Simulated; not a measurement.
# The cost of calculations on C5H4ClPS

C5H4ClPS (SMILES Sc1cccpc1Cl) has 12 atoms, and is taken here as neutral and with spin multiplicity 1. A run at the CCSD(T)/def2-SVP level (144 basis functions) took 62 s, on 2 threads of an Arm Neoverse V1.

Neighbour distances include: C–Cl 1.76 Å, C–S 1.77 Å, C–P 1.74 to 1.77 Å, C–C 1.40 to 1.42 Å. Single points, run with an electronic-structure code. Each one ran with 2 threads of an Arm Neoverse V1.
- MP2 (def2-TZVPP, 337 functions; 20 frozen orbitals): 31 s; energy −1390.80960 hartree, correlation energy −1.30520 hartree
- CCSD(T) (def2-SVP, 144 functions; 20 frozen orbitals): 62 s; energy −1390.01767 hartree, correlation energy −1.13769 hartree

No ratio is drawn from the two times, since the runs differ in settings.

Another geometry was used too. Neighbour distances include: C–Cl 1.75 Å, C–S 1.77 Å, C–P 1.73 to 1.74 Å, C–C 1.38 to 1.40 Å. Single point, run with an electronic-structure code. Settings: def2-SVP (144 functions); no search from other starts. r²SCAN-D4 took 5.4 s on 2 threads of an Arm Neoverse V1. Result: energy −1391.96619 hartree, HOMO–LUMO gap 3.43 eV.

The CCSD(T)/def2-SVP run was launched with `dft run input.yaml --threads 2 --pin off --max-ram 5220MiB --events-out events.jsonl --progress --plain --runs-dir runs`.

Times are wall-clock times, each measured once on a host shared with other jobs, which makes it rough. The times of the program are those of a development build of December 2026. Unless noted, its times include a search for a lower state from other starts. The results hold for the settings shown, and need not be converged.
